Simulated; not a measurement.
# The cost of calculations on CH5BClLiSi

CH5BClLiSi has 10 atoms, and is taken here as neutral and with spin multiplicity 3, which need not be its ground state. A run at the PBE0/def2-TZVPD level (225 basis functions) needed 10 s, on 2 threads of an Arm Neoverse V2. Every run below took under a minute.

Neighbour distances include: Si–Cl 2.23 Å, Si–C 1.83 Å, Li–Cl 2.28 Å, Li–Si 2.71 Å. Single point, run with an electronic-structure code. Settings: def2-TZVPD (225 functions); unrestricted. PBE0 took 10 s on 2 threads of an Arm Neoverse V2. Result: energy −822.78774 hartree.

Another geometry was used too. Neighbour distances include: Si–Cl 2.21 Å, Si–C 1.81 Å, Li–Cl 2.29 Å, Li–Si 2.72 Å. Single point, run with an electronic-structure code. Settings: def2-SVP (98 functions); unrestricted; no search from other starts. r²SCAN-D4 took 3.6 s on 2 threads of an Arm Neoverse V2. Result: energy −822.73229 hartree.

The PBE0/def2-TZVPD run was launched with `dft run input.yaml --threads 2 --pin off --max-ram 4350MiB --events-out events.jsonl --progress --plain --runs-dir runs`.

Each time is the wall time of a single run on a shared host, where other jobs can slow it. The times of the program are those of a development build of December 2026. Unless noted, its times include a search for a lower state from other starts. Results belong to these settings; their convergence is not shown here.
